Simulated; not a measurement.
Timings for C4H7NS2: r²SCAN, CCSD(T) and more

C4H7NS2 (SMILES CCSSCC#N) has 14 atoms, and is taken here as neutral and with spin multiplicity 1. A run at the CCSD(T)/def2-SVP level (141 basis functions) finished in 24 s, on 4 threads of an Arm Neoverse V2. Every run below took under a minute.

Neighbour distances include: S–S 2.07 Å, C–S 1.85 to 1.86 Å, C–N 1.17 Å, C–C 1.46 to 1.52 Å. Single points, computed with an electronic-structure code. Each one ran with 4 threads of an Arm Neoverse V2.

Method   Basis                       Energy (hartree)  Correlation energy (hartree)  Wall time  Notes
MP2      def2-TZVPP (337 functions)  −1006.35887       −1.21167                      9.0 s      15 frozen orbitals
CCSD(T)  def2-SVP (141 functions)    −1005.70232       −1.07408                      24 s       15 frozen orbitals

No cost ratio is given, since the runs differ in settings.

Another geometry was used too. Neighbour distances include: S–S 2.02 Å, C–S 1.84 to 1.86 Å, C–N 1.14 Å, C–C 1.43 to 1.51 Å. Single point, run with an electronic-structure code. Settings: def2-SVP (141 functions); no search from other starts. r²SCAN-D4 took 1.9 s on 4 threads of an Arm Neoverse V2. Result: energy −1007.17080 hartree.

The CCSD(T)/def2-SVP run was launched with:
    dft run input.yaml --threads 4 --pin off --max-ram 7830MiB --events-out events.jsonl --progress --plain --runs-dir runs

Times are wall-clock times, each measured once on a shared host, where other jobs can slow it. The times of the program are those of a development build of December 2026. Unless noted, its times include a search for a lower state from other starts. Results belong to these settings; their convergence is not shown here.
